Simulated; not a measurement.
# The cost of calculations on C3H8GeNP

C3H8GeNP (SMILES N#CC[CH2][GeH2][PH2]) has 14 atoms, and is taken here as neutral and with spin multiplicity 1. A run at the CCSD(T)/def2-SVP level (146 basis functions) needed 36 s, on 4 threads of an Arm Neoverse V1. Every run below took under a minute.

Neighbour distances include: Ge–P 2.36 Å, Ge–C 1.99 Å, C–N 1.16 Å, C–C 1.47 to 1.54 Å. Single points, computed with an electronic-structure code. Each one ran with 4 threads of an Arm Neoverse V1.
- MP2 (def2-TZVPP, 326 functions; 18 frozen orbitals): 11 s; energy −2589.98700 hartree, correlation energy −1.10096 hartree
- CCSD(T) (def2-SVP, 146 functions; 18 frozen orbitals): 36 s; energy −2589.31614 hartree, correlation energy −1.00684 hartree

No ratio is drawn from the two times, since the runs differ in settings.

Another geometry was used too. Neighbour distances include: Ge–P 2.30 Å, Ge–C 2.00 Å, C–N 1.14 Å, C–C 1.44 to 1.53 Å. Single point, run with an electronic-structure code. Settings: def2-SVP (146 functions); no search from other starts. r²SCAN-D4 took 2.4 s on 4 threads of an Arm Neoverse V1. Result: energy −2591.58942 hartree.

The CCSD(T)/def2-SVP run was launched with `dft run input.yaml --threads 4 --pin off --max-ram 7830MiB --events-out events.jsonl --progress --plain --runs-dir runs`.

Each time is the wall time of a single run on a host shared with other jobs, which makes it rough. The program was a development build of December 2026, and later builds may differ in speed. Unless noted, its times include a search for a lower state from other starts. The results hold for the settings shown, and need not be converged.
